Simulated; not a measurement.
# Timings for BSi4NH12: r²SCAN, CCSD(T) and more

BSi4NH12 (SMILES BN([SiH3])[SiH]([SiH3])[SiH3]) has 18 atoms, and is taken here as neutral and with spin multiplicity 1. A run at the CCSD(T)/def2-SVP level (160 basis functions) needed 48 s, on 2 threads of an Arm Neoverse V2.

Neighbour distances include: Si–Si 2.35 Å, Si–N 1.77 to 1.79 Å, B–N 1.41 Å, Si–H 1.49 to 1.50 Å. Single points, run with an electronic-structure code. Each run used 2 threads of an Arm Neoverse V2.

| Method | Basis | Energy (hartree) | Correlation energy (hartree) | Wall time | Notes |
| --- | --- | --- | --- | --- | --- |
| MP2 | def2-TZVPP (398 functions) | −1242.80714 | −0.81921 | 22 s | 22 frozen orbitals |
| CCSD(T) | def2-SVP (160 functions) | −1242.26606 | −0.78357 | 48 s | 22 frozen orbitals |

No ratio is drawn from the two times, since the runs differ in settings.

Another geometry was used too. Neighbour distances include: Si–Si 2.32 Å, Si–N 1.75 to 1.79 Å, B–N 1.40 Å, Si–H 1.46 to 1.49 Å. Single point, computed with an electronic-structure code. Settings: def2-SVP (160 functions); no search from other starts. r²SCAN-D4 took 4.5 s on 2 threads of an Arm Neoverse V2. Result: energy −1244.24163 hartree, HOMO–LUMO gap 5.37 eV.

The CCSD(T)/def2-SVP run was launched with `dft run input.yaml --threads 2 --pin off --max-ram 6090MiB --events-out events.jsonl --progress --plain --runs-dir runs`.

Each time is the wall time of a single run on a shared host, where other jobs can slow it. The times of the program are those of a development build of December 2026. Unless noted, its times include a search for a lower state from other starts. The results hold for the settings shown, and need not be converged.
